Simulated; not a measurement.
# What PBE and r²SCAN cost for Lu2RuPd

The system is a crystal of composition Lu2RuPd. A relaxation of cell and atoms at the r²SCAN level (4 atoms, 12×12×12 k mesh) took 4.2 min, on 1 thread of an Arm Neoverse V1.

Starting cell: 4 atoms, space group Fm-3m, edges of 4.795 Å, angles of 60°, 19.49 Å³ per atom. Relaxations of cell and atoms, computed with an electronic-structure code. Settings: a 12×12×12 k mesh; no spin polarisation.
- PBE (plane waves to 420 eV with PAW): 78 s on 1 thread of an Arm Neoverse V2; relaxed volume 19.36 Å³/atom, no gap
- r²SCAN (plane waves to 500 eV with PAW): 4.2 min on 1 thread of an Arm Neoverse V1; relaxed volume 18.89 Å³/atom, no gap

No ratio is drawn from the two times, since the runs differ in hardware and settings.

The r²SCAN run was launched with `dft run input.yaml --threads 1 --pin off --max-ram 2560MiB --backend cpu --events-out ev --progress --plain --runs-dir out`.

Times are wall-clock times, each measured once on a host shared with other jobs, which makes it rough. The times of the program are those of a development build of December 2026. The results hold for the settings shown, and need not be converged.
